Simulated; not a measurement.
# The cost of calculations on PbSn3Se4

The system is a crystal of composition PbSn3Se4. A run at the r²SCAN level (8 atoms, 6×6×8 k mesh) took 2.7 min, on 4 threads of an Arm Neoverse V1.

Cell: 8 atoms, space group Cmmm, edges of 7.474, 7.474 and 4.315 Å, angles of 90°, 90° and 109.5°, 28.41 Å³ per atom. Single points with forces and stress, computed with an electronic-structure code. Settings: no spin polarisation. Hardware for each run: 4 threads of an Arm Neoverse V1.

| Method | Basis | k mesh | Gap (eV) | Pressure (GPa) | Largest force (eV/Å) | Wall time | Notes |
| --- | --- | --- | --- | --- | --- | --- | --- |
| PBE | PAW, 420 eV | 4×4×4 | 0.08 | −0.3 | 0.001 | 6.1 s |  |
| PBEsol | PAW, 420 eV | 6×6×8 | none | −2.8 | 0.003 | 96 s | also bands on a path, DOS, Bader charges, populations and fields on a grid |
| r²SCAN | PAW, 500 eV | 6×6×8 | none | −1.0 | 0.005 | 2.7 min | also bands on a path, DOS, Bader charges, populations and fields on a grid |

No ratio to PBE is drawn for r²SCAN, since the runs differ in settings.

The r²SCAN run was launched with `dft run input.yaml --threads 4 --pin off --max-ram 8192MiB --backend cpu --events-out ev --progress --plain --runs-dir out`.

Each time is the wall time of a single run on a host shared with other jobs, which makes it rough. The program was a development build of December 2026, and later builds may differ in speed. Gaps are read on the k mesh, which can miss the band edges. Results belong to these settings; their convergence is not shown here.
